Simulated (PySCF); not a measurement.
# The cost of calculations on C5H15AlO

C5H15AlO (SMILES CC(C)C[O+](C)[AlH3-]) has 22 atoms, and is taken here as neutral and with spin multiplicity 1. An NMR calculation at the PBE0/pcSseg-1 level (201 basis functions) finished in 47 s in PySCF, on 1 thread of an Arm Neoverse V1. Every run below took under a minute.

Neighbour distances include: Al–O 1.99 Å, C–O 1.42 to 1.44 Å, C–C 1.52 Å, Al–H 1.61 Å. NMR calculations, run with PySCF 2.14.0 (with in-house routines). Settings: pcSseg-1 (201 functions); density fitting. Hardware for each run: 1 thread of an Arm Neoverse V1.

| Method | Mean C shielding (ppm) | Mean H shielding (ppm) | HOMO–LUMO gap (eV) | Wall time | Notes |
| --- | --- | --- | --- | --- | --- |
| CAM-B3LYP | 138.7 | 28.80 | 10.12 | 49 s |  |
| PBE0 | 141.0 | 28.72 | 7.77 | 47 s | also field gradients and fields on a grid |

No cost ratio is given, since the runs differ in settings.

Times are wall-clock times, each measured once on a shared host, where other jobs can slow it. Results belong to these settings; their convergence is not shown here.
